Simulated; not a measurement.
# What HF and r²SCAN cost for SnGeSiH4

SnGeSiH4 (SMILES [SiH3][Sn]#[GeH]) has 7 atoms, and is taken here as neutral and with spin multiplicity 1. A run at the r²SCAN-D4/def2-SVP level (96 basis functions) took 1.8 s, on 2 threads of an Intel Xeon Platinum 8259CL (Cascade Lake).

Neighbour distances: Sn–Ge 2.61 Å, Sn–Si 2.61 Å, Ge–H 1.66 Å, Si–H 1.47 Å. Single points, run with an electronic-structure code. Each run used 2 threads of an Intel Xeon Platinum 8259CL (Cascade Lake).
- r²SCAN-D4 (def2-SVP, 96 functions; no search from other starts; core potential): 1.8 s; energy −2582.85354 hartree, HOMO–LUMO gap 1.67 eV
- HF (STO-3G, 58 functions): 0.89 s; energy −8302.89108 hartree

No ratio is drawn from the two times, since the runs differ in settings.

The r²SCAN-D4/def2-SVP run was launched with `dft run input.yaml --threads 2 --pin off --max-ram 4350MiB --events-out events.jsonl --progress --plain --runs-dir runs`.

Times are wall-clock times, each measured once on a host shared with other jobs, which makes it rough. The times of the program are those of a development build of December 2026. Unless noted, its times include a search for a lower state from other starts. The results hold for the settings shown, and need not be converged.
